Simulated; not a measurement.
# The cost of calculations on GeH4SO

GeH4SO has 7 atoms, and is taken here with a charge of −1 and with spin multiplicity 2. A run at the PBE0/def2-TZVPD level (176 basis functions) finished in 6.6 s, on 2 threads of an Intel Xeon Platinum 8259CL (Cascade Lake). Every run below took under five minutes.

Neighbour distances include: Ge–S 2.23 Å, Ge–O 1.78 Å, Ge–H 1.53 to 1.54 Å, S–H 1.34 Å. Single point, computed with an electronic-structure code. Settings: def2-TZVPD (176 functions); unrestricted; no search from other starts. PBE0 took 6.6 s on 2 threads of an Intel Xeon Platinum 8259CL (Cascade Lake). Result: energy −2552.40728 hartree.

Another geometry was used too. Neighbour distances include: Ge–S 2.22 Å, Ge–O 1.78 Å, Ge–H 1.53 to 1.54 Å, S–H 1.34 Å. Single point, run with an electronic-structure code. Settings: cc-pVTZ (163 functions); unrestricted. ωB97X took 72 s on 2 threads of an Arm Neoverse V1. Result: energy −2552.89928 hartree.

The PBE0/def2-TZVPD run was launched with `dft run input.yaml --threads 2 --pin off --max-ram 4350MiB --events-out events.jsonl --progress --plain --runs-dir runs`.

Each time is the wall time of a single run on a shared host, where other jobs can slow it. The program was a development build of December 2026, and later builds may differ in speed. Unless noted, its times include a search for a lower state from other starts. Results belong to these settings; their convergence is not shown here.
